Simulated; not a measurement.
# CH5AlSn: results and run times by method

CH5AlSn has 8 atoms, and is taken here as neutral and with spin multiplicity 1. A run at the CCSD(T)/def2-TZVP level (148 basis functions) took 60 s, on 1 thread of an Arm Neoverse V2. Every run below took under five minutes.

Neighbour distances include: Al–Sn 2.92 Å, Sn–C 2.19 Å, Al–C 1.98 Å, Sn–H 1.90 Å. Single points, run with an electronic-structure code. Settings: core potential. Each one ran with 1 thread of an Arm Neoverse V2.
- PBE0 (def2-TZVPD, 181 functions; also forces): 11 s; energy −497.66952 hartree, HOMO–LUMO gap 3.34 eV, dipole 3.41 D
- CCSD(T) (def2-TZVP, 148 functions; 10 frozen orbitals): 60 s; energy −496.64439 hartree, correlation energy −0.61265 hartree

No ratio is drawn from the two times, since the runs differ in settings.

The CCSD(T)/def2-TZVP run was launched with `dft run input.yaml --threads 1 --pin off --max-ram 2610MiB --events-out events.jsonl --progress --plain --runs-dir runs`.

Each time is the wall time of a single run on a host shared with other jobs, which makes it rough. The times of the program are those of a development build of December 2026. Unless noted, its times include a search for a lower state from other starts. The results hold for the settings shown, and need not be converged.
